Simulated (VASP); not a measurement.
# The cost of calculations on Ca3SiO5

The system is a crystal of composition Ca3SiO5. A run at the r²SCAN level (18 atoms, 4×4×4 k mesh) needed 56 min in VASP, with 1 MPI rank on an Intel Xeon Platinum 8259CL (Cascade Lake).

Cell: 18 atoms, space group P6_3mc, edges of 7.251, 7.251 and 5.558 Å, angles of 90°, 90° and 120°, 14.06 Å³ per atom. Single points with forces, stress and field gradients, run with VASP 6.6.1. Settings: plane waves to 520 eV with PAW (Ca_sv, O, Si); a 4×4×4 k mesh; no spin polarisation.
- PBE: 5.3 min with 1 MPI rank on an Intel Xeon Platinum 8488C (Sapphire Rapids); gap 2.92 eV, pressure −0.2 GPa, largest force 0.023 eV/Å
- r²SCAN: 56 min with 1 MPI rank on an Intel Xeon Platinum 8259CL (Cascade Lake); gap 3.29 eV, pressure −3.2 GPa, largest force 0.440 eV/Å

No cost ratio is given, since the runs differ in hardware and settings. The gap is 0.37 eV wider with r²SCAN than with PBE. The time of r²SCAN includes a first step with PBE, which took 12 min. A busy host probably lengthened the run of PBE.

Each step of the r²SCAN run was launched with `mpirun -np 1 vasp_std > vasp.out`.

Each time is the wall time of a single run on a host shared with other jobs, which makes it rough. Gaps are read on the k mesh, which can miss the band edges. Results belong to these settings; their convergence is not shown here.
